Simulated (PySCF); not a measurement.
# The cost of calculations on SiH4O4F

SiH4O4F (SMILES O[Si-](O)(O)(O)F) has 10 atoms, and is taken here with a charge of −1 and with spin multiplicity 1. A run at the ωB97X-D3(BJ)/ma-def2-SVP level (132 basis functions) needed 2.5 s in PySCF, on 1 thread of an AMD EPYC 9R45 (Zen 5).

Neighbour distances: Si–F 1.78 Å, Si–O 1.70 to 1.75 Å, O–H 0.96 Å. Single points, computed with PySCF 2.14.0 (with in-house routines). Settings: density fitting. Each one ran with 1 thread of an AMD EPYC 9R45 (Zen 5).
- M06-L (6-31G, 66 functions; continuum solvent, dimethylsulfoxide): 2.0 s; energy −692.76118 hartree, HOMO–LUMO gap 7.84 eV
- ωB97X-D3(BJ) (ma-def2-SVP, 132 functions): 2.5 s; energy −692.63726 hartree, HOMO–LUMO gap 10.88 eV

No cost ratio is given, since the runs differ in settings.

Times are wall-clock times, each measured once on a shared host, where other jobs can slow it. The results hold for the settings shown, and need not be converged.
